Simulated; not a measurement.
# The cost of calculations on C3Si

C3Si (SMILES [C]1C2=C1[Si]2) has 4 atoms, and is taken here as neutral and with spin multiplicity 1. A run at the RPA@PBE/def2-TZVP level (130 basis functions) needed 1.1 s, on 4 threads of an Arm Neoverse V2, building on an earlier run. Every run below took under five minutes.

Neighbour distances at the start: Si–C 1.83 Å, C–C 1.43 to 1.46 Å. Geometry optimisations, run with an electronic-structure code.

| Method | Basis | Energy (hartree) | Correlation energy (hartree) | Dipole (D) | Wall time | Hardware | Notes |
| --- | --- | --- | --- | --- | --- | --- | --- |
| PBE-D4 | def2-TZVPP (135 functions) | −403.32284 | – | 3.98 | 21 s | 2 threads, Intel Xeon at 2.5 GHz (Skylake/Cascade Lake) |  |
| r²SCAN-D4 | def2-TZVPP (135 functions) | −403.51088 | – | 3.94 | 38 s | 2 threads, Intel Xeon at 2.5 GHz (Skylake/Cascade Lake) |  |
| B3LYP-D4 | def2-TZVPP (135 functions) | −403.63158 | – | 4.19 | 28 s | 2 threads, Intel Xeon at 2.5 GHz (Skylake/Cascade Lake) |  |
| B2PLYP | def2-TZVPP (135 functions) | −403.39411 | – | – | 75 s | 2 threads, Intel Xeon at 2.5 GHz (Skylake/Cascade Lake) | 8 frozen orbitals |
| MP2 | def2-TZVPP (135 functions) | −402.86113 | −0.51335 | – | 2.3 min | 2 threads, Intel Xeon at 2.5 GHz (Skylake/Cascade Lake) | 8 frozen orbitals |
| CCSD(T) | cc-pV(T+d)Z | −402.91400 | −0.56361 | – | 2.5 min | 4 threads, Intel Xeon at 2.7 GHz | 8 frozen orbitals |

No ratio to PBE-D4/def2-TZVPP is drawn for the higher levels, because of different hardware or settings or possibly different numbers of steps.

Another geometry was used too. Neighbour distances: Si–C 1.85 Å, C–C 1.44 to 1.49 Å. Single points, computed with an electronic-structure code. Settings: def2-TZVP (130 functions); no search from other starts; started from an earlier run. Each run used 4 threads of an Arm Neoverse V2.

| Method | Energy (hartree) | Correlation energy (hartree) | HOMO–LUMO gap (eV) | Dipole (D) | Wall time | Notes |
| --- | --- | --- | --- | --- | --- | --- |
| PBE-D4 | −403.32274 | – | 0.79 | 3.98 | 0.65 s | also forces |
| HF | −402.34796 | – | 9.29 | – | 0.40 s |  |
| RPA@PBE | −403.13996 | −0.82906 | – | – | 1.1 s | 8 frozen orbitals |

No ratio to PBE-D4 is drawn for RPA@PBE, since the runs differ in settings.

The RPA@PBE/def2-TZVP run was launched with `dft run in.yaml --threads 4 --pin off --events-out ev --progress --plain --max-ram 3916MiB`.

Each time is the wall time of a single run on a shared host, where other jobs can slow it. The times of the program are those of a development build of December 2026. Unless noted, its times include a search for a lower state from other starts. Results belong to these settings; their convergence is not shown here.
